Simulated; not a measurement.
# How long does r²SCAN take for Be3Ta?

The system is a crystal of composition Be3Ta. A relaxation of cell and atoms at the r²SCAN level (8 atoms, 4×4×4 k mesh) needed 17 s, on 1 thread of a virtual AMD Turin (Zen 5). Every run below took under a minute.

Starting cell: 8 atoms, space group Pm-3n, edges of 4.394 Å, angles of 90°, 10.61 Å³ per atom. Relaxations of cell and atoms, run with an electronic-structure code. Settings: a 4×4×4 k mesh; no spin polarisation.
- PBE (plane waves to 420 eV with PAW): 7.0 s on 1 thread of an Arm Neoverse V2; relaxed volume 11.48 Å³/atom, no gap
- r²SCAN (plane waves to 500 eV with PAW): 17 s on 1 thread of a virtual AMD Turin (Zen 5); relaxed volume 11.37 Å³/atom, no gap

No ratio is drawn from the two times, since the runs differ in hardware and settings.

The r²SCAN run was launched with `dft run input.yaml --threads 1 --pin off --max-ram 3072MiB --backend cpu --events-out ev --progress --plain --runs-dir out`.

Times are wall-clock times, each measured once on a shared host, where other jobs can slow it. The program was a development build of December 2026, and later builds may differ in speed. The results hold for the settings shown, and need not be converged.
